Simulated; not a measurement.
# Timings for C2H7P: HF and r²SCAN

C2H7P has 10 atoms, and is taken here with a charge of +1 and with spin multiplicity 2. A run at the r²SCAN-D4/def2-SVP level (81 basis functions) took 2.5 s, on 2 threads of an Arm Neoverse V1. Every run below took under ten seconds.

Neighbour distances: C–C 1.49 Å, P–H 1.41 to 1.67 Å, C–H 1.09 to 1.17 Å. Single points, run with an electronic-structure code. Settings: unrestricted. Each run used 2 threads of an Arm Neoverse V1.
- r²SCAN-D4 (def2-SVP, 81 functions; no search from other starts): 2.5 s; energy −421.14140 hartree
- HF (STO-3G, 26 functions): 0.16 s; energy −415.51708 hartree

No ratio is drawn from the two times, since the runs differ in settings.

The r²SCAN-D4/def2-SVP run was launched with `dft run input.yaml --threads 2 --pin off --max-ram 4350MiB --events-out events.jsonl --progress --plain --runs-dir runs`.

Each time is the wall time of a single run on a shared host, where other jobs can slow it. The times of the program are those of a development build of December 2026. Unless noted, its times include a search for a lower state from other starts. The results hold for the settings shown, and need not be converged.
